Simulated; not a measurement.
# How long does CCSD(T) take for C4H7GeN?

C4H7GeN (SMILES [GeH3][c]1cc[nH]c1) has 13 atoms, and is taken here as neutral and with spin multiplicity 1. A run at the CCSD(T)/def2-SVP level (137 basis functions) needed 80 s, on 2 threads of an Intel Xeon at 2.5 GHz (Skylake/Cascade Lake). Every run below took under five minutes.

Neighbour distances include: Ge–C 1.92 Å, C–N 1.37 Å, C–C 1.38 to 1.43 Å, Ge–H 1.54 Å. Single points, run with an electronic-structure code. Hardware for each run: 2 threads of an Intel Xeon at 2.5 GHz (Skylake/Cascade Lake).

| Method | Basis | Energy (hartree) | Correlation energy (hartree) | Wall time | Notes |
| --- | --- | --- | --- | --- | --- |
| MP2 | def2-TZVPP (301 functions) | −2286.52529 | −1.10922 | 39 s | 14 frozen orbitals |
| CCSD(T) | def2-SVP (137 functions) | −2285.92471 | −1.00202 | 80 s | 14 frozen orbitals |

No ratio is drawn from the two times, since the runs differ in settings.

Another geometry was used too. Neighbour distances include: Ge–C 1.93 Å, C–N 1.35 to 1.36 Å, C–C 1.36 to 1.42 Å, Ge–H 1.49 to 1.50 Å. Single point, computed with an electronic-structure code. Settings: def2-SVP (137 functions); no search from other starts. r²SCAN-D4 took 9.1 s on 2 threads of an Intel Xeon at 2.5 GHz (Skylake/Cascade Lake). Result: energy −2287.82933 hartree, HOMO–LUMO gap 5.56 eV.

The CCSD(T)/def2-SVP run was launched with `dft run input.yaml --threads 2 --pin off --max-ram 5220MiB --events-out events.jsonl --progress --plain --runs-dir runs`.

Each time is the wall time of a single run on a shared host, where other jobs can slow it. The program was a development build of December 2026, and later builds may differ in speed. Unless noted, its times include a search for a lower state from other starts. The results hold for the settings shown, and need not be converged.
